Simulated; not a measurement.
SnGeNH at 3 levels of theory: results, times and hardware

SnGeNH has 4 atoms, and is taken here as neutral and with spin multiplicity 1. A run at the CCSD(T)/def2-TZVPP level (143 basis functions) took 30 s, on 1 thread of an Arm Neoverse V1.

Neighbour distances: Sn–N 2.06 Å, Ge–N 1.68 Å, Sn–H 1.80 Å. Single points, run with an electronic-structure code. Settings: core potential. Each one ran with 1 thread of an Arm Neoverse V1.

Method   Basis                       Energy (hartree)  Correlation energy (hartree)  HOMO–LUMO gap (eV)  Dipole (D)  Wall time  Notes
PBE0     def2-TZVPD (156 functions)  −2346.33909       –                             3.58                1.01        7.5 s      also forces
CCSD(T)  def2-TZVPP (143 functions)  −2344.51668       −0.76904                      –                   –           30 s       14 frozen orbitals

No ratio is drawn from the two times, since the runs differ in settings.

Another geometry was used too. Neighbour distances: Sn–N 2.04 Å, Ge–N 1.66 Å, Sn–H 1.86 Å. Single point, computed with an electronic-structure code. Settings: def2-SVP (77 functions); no search from other starts; core potential. r²SCAN-D4 took 2.1 s on 1 thread of an Arm Neoverse V1. Result: energy −2346.36994 hartree.

The CCSD(T)/def2-TZVPP run was launched with:
    dft run input.yaml --threads 1 --pin off --max-ram 2610MiB --events-out events.jsonl --progress --plain --runs-dir runs

Times are wall-clock times, each measured once on a host shared with other jobs, which makes it rough. The program was a development build of December 2026, and later builds may differ in speed. Unless noted, its times include a search for a lower state from other starts. The results hold for the settings shown, and need not be converged.
